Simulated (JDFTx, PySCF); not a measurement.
# KLi: results and run times by method

The system is KLi in a periodic box. A run at the G₀W₀@PBE0 level (2 atoms, 1×1×1 k mesh) needed 10 s in PySCF, on 2 threads of an Intel Xeon at 2.7 GHz, building on an earlier run.

Cell: 2 atoms, edges of 9.000, 9.000 and 13.000 Å, angles of 90°. Single points, computed with PySCF 2.14.0. Settings: Gaussian basis def2-svp (all-electron); a 1×1×1 k mesh; no spin polarisation; integrals read from an earlier run. Each one ran with 2 threads of an Intel Xeon at 2.7 GHz.
- RPA@PBE (5 frozen bands; time includes a second solve with a finite-size correction): 13 s; correlation energy −1.570 eV/atom
- G₀W₀@PBE0 (5 frozen bands): 10 s; gap 4.09 eV

No cost ratio is given, because of a start from an earlier run. The 4.09 eV of G₀W₀@PBE0 is a quasiparticle gap; its starting point has 2.15 eV.

Cell: 2 atoms, edges of 9.000, 9.000 and 13.000 Å, angles of 90°. Its atoms' positions may differ from those above. Single point with forces, run with JDFTx 1.7.0 (patched build). Settings: plane waves to 1007 eV with PseudoDojo-SR-PBE-0.5-standard with smoothed tails; a 1×1×1 k mesh; no spin polarisation. PBE result: gap 1.20 eV, largest force 0.121 eV/Å.

The G₀W₀@PBE0 run was launched with `OMP_NUM_THREADS=2 python -u run.py > log`.

Times are wall-clock times, each measured once on a shared host, where other jobs can slow it. Gaps lie between the cell's highest filled and lowest empty level on the k mesh. Results belong to these settings; their convergence is not shown here.
